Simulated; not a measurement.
# The cost of calculations on SnSiNH4Cl

SnSiNH4Cl (SMILES Cl[SiH2][NH][SnH]) has 8 atoms, and is taken here as neutral and with spin multiplicity 1. A run at the CCSD(T)/def2-SVP level (96 basis functions) took 17 s, on 1 thread of an Arm Neoverse V1.

Neighbour distances include: Sn–N 2.07 Å, Si–Cl 2.09 Å, Si–N 1.73 Å, Sn–H 1.78 Å. Single points, computed with an electronic-structure code. Settings: core potential. Each one ran with 1 thread of an Arm Neoverse V1.
- PBE0 (def2-TZVPD, 218 functions; also forces): 20 s; energy −1020.94453 hartree, HOMO–LUMO gap 4.36 eV, dipole 2.74 D
- MP2 (def2-TZVPP, 221 functions; 15 frozen orbitals): 15 s; energy −1019.53113 hartree, correlation energy −0.83552 hartree
- CCSD(T) (def2-SVP, 96 functions; 15 frozen orbitals): 17 s; energy −1018.91204 hartree, correlation energy −0.55820 hartree

No ratio to PBE0/def2-TZVPD is drawn for MP2/def2-TZVPP or CCSD(T)/def2-SVP, since the runs differ in settings.

Another geometry was used too. Neighbour distances include: Sn–N 2.07 Å, Si–Cl 1.99 Å, Si–N 1.74 Å, Sn–H 1.82 Å. Single point, computed with an electronic-structure code. Settings: def2-SVP (96 functions); no search from other starts; core potential. r²SCAN-D4 took 3.6 s on 1 thread of an Arm Neoverse V1. Result: energy −1020.92483 hartree, HOMO–LUMO gap 2.92 eV.

The CCSD(T)/def2-SVP run was launched with `dft run input.yaml --threads 1 --pin off --max-ram 2610MiB --events-out events.jsonl --progress --plain --runs-dir runs`.

Each time is the wall time of a single run on a shared host, where other jobs can slow it. The program was a development build of December 2026, and later builds may differ in speed. Unless noted, its times include a search for a lower state from other starts. The results hold for the settings shown, and need not be converged.
